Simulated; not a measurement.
# How long does r²SCAN take for CsSb4F13?

The system is a crystal of composition CsSb4F13. A run at the r²SCAN level (18 atoms, 4×4×4 k mesh) needed 1.7 min, on 1 thread of an Arm Neoverse V1. Every run below took under five minutes.

Cell: 18 atoms, space group I4/m, edges of 7.613 Å, angles of 101.5°, 101.5° and 127.1°, 17.51 Å³ per atom. Single points with forces, stress, populations, fields on a grid and field gradients, run with an electronic-structure code. Settings: a 4×4×4 k mesh; no spin polarisation. Each one ran with 1 thread of an Arm Neoverse V1.
- PBE (plane waves to 420 eV with PAW): 50 s; gap 4.80 eV, pressure 2.0 GPa, largest force 0.003 eV/Å
- r²SCAN (plane waves to 500 eV with PAW): 1.7 min; gap 5.21 eV, pressure −1.7 GPa, largest force 0.801 eV/Å

No ratio is drawn from the two times, since the runs differ in settings.

The r²SCAN run was launched with `dft run input.yaml --threads 1 --pin off --max-ram 3072MiB --backend cpu --events-out ev --progress --plain --runs-dir out`.

Each time is the wall time of a single run on a host shared with other jobs, which makes it rough. The program was a development build of December 2026, and later builds may differ in speed. Gaps are read on the k mesh, which can miss the band edges. Results belong to these settings; their convergence is not shown here.
